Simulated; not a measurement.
The cost of calculations on CH3AlBN

CH3AlBN has 7 atoms, and is taken here as neutral and with spin multiplicity 1. A run at the CCSD(T)/def2-TZVPP level (177 basis functions) finished in 32 s, on 2 threads of an Intel Xeon Platinum 8259CL (Cascade Lake).

Neighbour distances include: Al–N 1.75 Å, Al–C 1.78 Å, Al–B 2.34 Å, B–C 1.37 Å. Single points, computed with an electronic-structure code. Settings: def2-TZVPP (177 functions). Each run used 2 threads of an Intel Xeon Platinum 8259CL (Cascade Lake).

Method     Energy (hartree)  Correlation energy (hartree)  HOMO–LUMO gap (eV)  Wall time  Notes
PBE-D4     −361.64329        –                             –                   2.5 s
r²SCAN-D4  −361.83807        –                             –                   4.8 s
B3LYP-D4   −361.97135        –                             –                   3.8 s
PBE0-D4    −361.67199        –                             5.34                4.0 s
ωB97M-V    −361.87287        –                             –                   11 s
CCSD(T)    −361.23774        −0.58433                      –                   32 s       8 frozen orbitals

On like hardware and at like settings, r²SCAN-D4 took about 1.9 times as long as PBE-D4, ωB97M-V about 4.2 times and CCSD(T) about 13 times.

The CCSD(T) run was launched with:
    dft run in.yaml --threads 2 --pin off --events-out ev --progress --plain --max-ram 4352MiB

Times are wall-clock times, each measured once on a shared host, where other jobs can slow it. The program was a development build of December 2026, and later builds may differ in speed. Unless noted, its times include a search for a lower state from other starts. Results belong to these settings; their convergence is not shown here.
